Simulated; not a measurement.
# What HF and r²SCAN cost for C3H5AlClF3

C3H5AlClF3 has 13 atoms, and is taken here as neutral and with spin multiplicity 1. A run at the r²SCAN-D4/def2-SVP level (145 basis functions) finished in 8.4 s, on 2 threads of an AMD EPYC (Zen 3).

Neighbour distances include: Al–Cl 2.22 Å, C–Cl 1.84 Å, Al–F 2.10 Å, Al–C 2.00 to 2.44 Å. Single points, run with an electronic-structure code. Each run used 2 threads of an AMD EPYC (Zen 3).

| Method | Basis | Energy (hartree) | HOMO–LUMO gap (eV) | Wall time | Notes |
| --- | --- | --- | --- | --- | --- |
| r²SCAN-D4 | def2-SVP (145 functions) | −1118.70365 | 6.31 | 8.4 s | no search from other starts |
| HF | STO-3G (53 functions) | −1102.87873 | – | 1.4 s |  |

No ratio is drawn from the two times, since the runs differ in settings.

The r²SCAN-D4/def2-SVP run was launched with `dft run input.yaml --threads 2 --pin off --max-ram 5220MiB --events-out events.jsonl --progress --plain --runs-dir runs`.

Times are wall-clock times, each measured once on a host shared with other jobs, which makes it rough. The program was a development build of December 2026, and later builds may differ in speed. Unless noted, its times include a search for a lower state from other starts. Results belong to these settings; their convergence is not shown here.
